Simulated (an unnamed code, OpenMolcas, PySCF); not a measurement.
# SnSiH4OF at 11 levels of theory: results, times and hardware

SnSiH4OF (SMILES [F][SnH][O][SiH3]) has 8 atoms, and is taken here as neutral and with spin multiplicity 4, which need not be its ground state. A run at the CCSD(T)/def2-SVP level (92 basis functions) finished in 6.1 min in the unnamed code, on 1 thread of an Arm Neoverse V1.

Neighbour distances include: Sn–F 1.93 Å, Sn–O 1.95 Å, Si–O 1.64 Å, Sn–H 1.74 Å. Single points, computed with the unnamed code. Settings: def2-SVP (92 functions); unrestricted; core potential. Each one ran with 1 thread of an Arm Neoverse V1.

| Method | Energy (hartree) | Correlation energy (hartree) | Wall time | Notes |
| --- | --- | --- | --- | --- |
| PBE | −680.49632 | – | 39 s |  |
| revPBE | −680.75342 | – | 40 s |  |
| r²SCAN | −680.79806 | – | 1.8 min |  |
| HF | −678.48140 | – | 46 s |  |
| B3LYP | −680.91057 | – | 55 s |  |
| PBE0 | −680.51845 | – | 48 s |  |
| r²SCAN0 | −680.72967 | – | 1.9 min |  |
| B2PLYP | −680.25769 | – | 71 s | 11 frozen orbitals |
| MP2 | −679.00641 | −0.52502 | 28 s | 11 frozen orbitals |
| RPA@PBE | −679.34097 | −0.98371 | 79 s | 11 frozen orbitals |
| CCSD(T) | −679.07292 | −0.59153 | 6.1 min | 11 frozen orbitals |

No ratio to PBE is drawn for the higher levels, because of different settings or searches for a lower state. MP2 gives 89 % of the correlation energy of CCSD(T).

The geometry is the same as above. Single points, computed with OpenMolcas 26.06. Settings: def2-SVP (92 functions); unrestricted; core potential. Hardware for each run: 1 thread of an Intel Xeon 6975P-C (Granite Rapids).

| Method | Energy (hartree) | Dipole (D) |
| --- | --- | --- |
| PBE | −680.49631 | 2.24 |
| r²SCAN | −680.79801 | 2.56 |
| HF | −678.48140 | 5.44 |
| PBE0 | −680.51845 | 2.93 |

The geometry is the same as above. Single points, computed with PySCF 2.14.0. Settings: def2-SVP (92 functions); unrestricted; core potential. Each run used 1 thread of an Arm Neoverse V2.

| Method | Energy (hartree) | Dipole (D) |
| --- | --- | --- |
| PBE | −680.49632 | 2.24 |
| r²SCAN | −680.79805 | 2.56 |
| PBE0 | −680.51845 | 2.93 |

The CCSD(T) run was launched with `dft run run.yaml --threads 1 --pin off --max-ram 3480MiB --events-out events.jsonl --progress --plain --runs-dir runs`.

Times are wall-clock times, each measured once on a shared host, where other jobs can slow it. The times of the unnamed code are those of a development build of December 2026. Unless noted, its times include a search for a lower state from other starts. Results belong to these settings; their convergence is not shown here.
